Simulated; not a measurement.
# How long does CCSD(T) take for C3H13NSiSn?

C3H13NSiSn has 19 atoms, and is taken here as neutral and with spin multiplicity 1. A run at the CCSD(T)/def2-TZVPP level needed 16 s, on one NVIDIA H100 GPU and 2 threads of an AMD EPYC 7R13 (Zen 3). Every run below took under a minute.

Neighbour distances include: Sn–N 2.06 Å, Sn–C 2.15 Å, Si–N 1.72 Å, Si–H 1.50 Å. Single points, computed with an electronic-structure code. Settings: def2-TZVPP; core potential.

| Method | Energy (hartree) | Dipole (D) | Wall time | Hardware | Notes |
| --- | --- | --- | --- | --- | --- |
| LDA | −677.65835 | 2.11 | 15 s | 8 threads, AMD EPYC (Zen 3) | also forces |
| PBE-D4 | −680.40666 | 2.13 | 19 s | 8 threads, AMD EPYC (Zen 3) | also forces |
| B97M-V | −680.72127 | 2.27 | 39 s | 8 threads, AMD EPYC (Zen 3) | also forces |
| r²SCAN-D4 | −680.74873 | 2.16 | 25 s | 8 threads, AMD EPYC (Zen 3) | also forces |
| B3LYP-D4 | −680.93427 | 2.09 | 29 s | 8 threads, AMD EPYC (Zen 3) | also forces |
| PBE0-D4 | −680.47669 | 2.12 | 23 s | 8 threads, AMD EPYC (Zen 3) | also forces |
| ωB97M-V | −680.62171 | 2.12 | 41 s | 8 threads, AMD EPYC (Zen 3) | also forces |
| B2PLYP | −680.30517 | – | 26 s | 8 threads, AMD EPYC (Zen 3) |  |
| MP2 | −679.23817 | – | 22 s | 8 threads, AMD EPYC (Zen 3) |  |
| CCSD(T) | −679.34493 | – | 16 s | 1 × NVIDIA H100 + 2 threads, AMD EPYC 7R13 (Zen 3) |  |

At the same numerical settings on the same kind of machine, ωB97M-V took about 1.1 times as long as B97M-V. No ratio to B97M-V is drawn for B2PLYP, MP2 or CCSD(T), since the runs differ in hardware or settings.

The MP2 run was launched with `dft run input.yaml --threads 8 --pin off --max-ram 18432MiB --backend cpu --events-out ev --progress --plain --runs-dir out`.

Times are wall-clock times, each measured once on a host shared with other jobs, which makes it rough. Other jobs may have used the GPU too. The times of the program are those of a development build of December 2026. Unless noted, its times include a search for a lower state from other starts. Results belong to these settings; their convergence is not shown here.
